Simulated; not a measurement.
# C2H6FInS: results and run times by method

C2H6FInS (SMILES CS[CH](F)[InH2]) has 11 atoms, and is taken here as neutral and with spin multiplicity 1. A run at the CCSD(T)/def2-TZVPP level (269 basis functions) finished in 5.8 min, on 4 threads of an Arm Neoverse V2.

Neighbour distances include: In–C 2.19 Å, C–S 1.78 to 1.80 Å, C–F 1.39 Å, In–H 1.72 Å. Single points, run with an electronic-structure code. Settings: core potential. Each one ran with 4 threads of an Arm Neoverse V2.

| Method | Basis | Energy (hartree) | Correlation energy (hartree) | HOMO–LUMO gap (eV) | Dipole (D) | Wall time | Notes |
| --- | --- | --- | --- | --- | --- | --- | --- |
| LDA | def2-TZVPP (269 functions) | −764.95630 | – | 2.69 | – | 1.6 s |  |
| BLYP-D4 | def2-TZVPP (269 functions) | −767.95098 | – | 2.76 | – | 2.9 s |  |
| B97M-V | def2-TZVPP (269 functions) | −767.90170 | – | 3.10 | – | 13 s |  |
| r²SCAN-D4 | def2-TZVPP (269 functions) | −767.98799 | – | 3.28 | 1.24 | 6.5 s | also forces |
| CAM-B3LYP-D4 | def2-TZVPP (269 functions) | −767.95870 | – | 6.74 | – | 4.9 s |  |
| HSE06-D4 | def2-TZVPP (269 functions) | −767.68923 | – | 3.91 | – | 4.9 s |  |
| PBE0-D4 | def2-TZVPP (269 functions) | −767.70746 | – | 4.66 | – | 5.5 s |  |
| PBE-QIDH | def2-TZVPP (269 functions) | −767.38395 | – | – | – | 8.0 s | 12 frozen orbitals |
| MP2 | def2-QZVPP (503 functions) | −766.77759 | −1.31848 | – | – | 36 s | 12 frozen orbitals |
| RPA@PBE | def2-TZVPP (269 functions) | −767.05255 | −1.68920 | – | – | 9.0 s | 12 frozen orbitals |
| CCSD(T) | def2-TZVPP (269 functions) | −766.58499 | −1.14676 | – | – | 5.8 min | 12 frozen orbitals |

With matching settings and hardware, PBE-QIDH/def2-TZVPP took about 5.0 times as long as LDA/def2-TZVPP, RPA@PBE/def2-TZVPP about 5.6 times and CCSD(T)/def2-TZVPP about 220 times. No ratio to LDA/def2-TZVPP is drawn for r²SCAN-D4/def2-TZVPP or MP2/def2-QZVPP, since the runs differ in settings.

The CCSD(T)/def2-TZVPP run was launched with `dft run in.yaml --threads 4 --pin off --events-out ev --progress --plain --max-ram 10444MiB`.

Times are wall-clock times, each measured once on a shared host, where other jobs can slow it. The times of the program are those of a development build of December 2026. Unless noted, its times include a search for a lower state from other starts. Results belong to these settings; their convergence is not shown here.
